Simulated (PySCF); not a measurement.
Timings for C4H8F: SVWN5, CCSD(T) and more

C4H8F (SMILES C[CH+]C(C)F) has 13 atoms, and is taken here with a charge of +1 and with spin multiplicity 1. A run at the CCSD(T)/6-31G** level (110 basis functions) finished in 2.1 min in PySCF, on 1 thread of an Intel Xeon at 2.7 GHz. Every run below took under ten minutes.

Neighbour distances: C–F 1.36 Å, C–C 1.42 to 1.54 Å, C–H 1.08 to 1.12 Å. Single points, computed with PySCF 2.14.0. Hardware for each run: 1 thread of an Intel Xeon at 2.7 GHz.

Method   Basis                      Energy (hartree)  Correlation energy (hartree)  HOMO–LUMO gap (eV)  Wall time  Notes
SVWN5    def2-TZVP (203 functions)  −254.72471        –                             3.02                5.1 min    also forces
r²SCAN   6-31G** (110 functions)    −256.60401        –                             3.41                1.9 min    also forces
HF       def2-SVP (110 functions)   −255.05845        –                             13.51               16 s       also forces
B3LYP    6-31G* (91 functions)      −256.74388        –                             4.98                51 s       Cartesian functions; also forces
PBE0     def2-SVP (110 functions)   −256.26087        –                             5.47                61 s       also forces
CCSD(T)  6-31G** (110 functions)    −256.04367        −0.78023                      –                   2.1 min    5 frozen orbitals

At the same numerical settings on the same kind of machine, PBE0/def2-SVP took about 3.9 times as long as HF/def2-SVP. No ratio to HF/def2-SVP is drawn for B3LYP/6-31G* or CCSD(T)/6-31G**, since the runs differ in settings.

The CCSD(T)/6-31G** run was launched with:
    OMP_NUM_THREADS=1 python run.py

Each time is the wall time of a single run on a shared host, where other jobs can slow it. The results hold for the settings shown, and need not be converged.
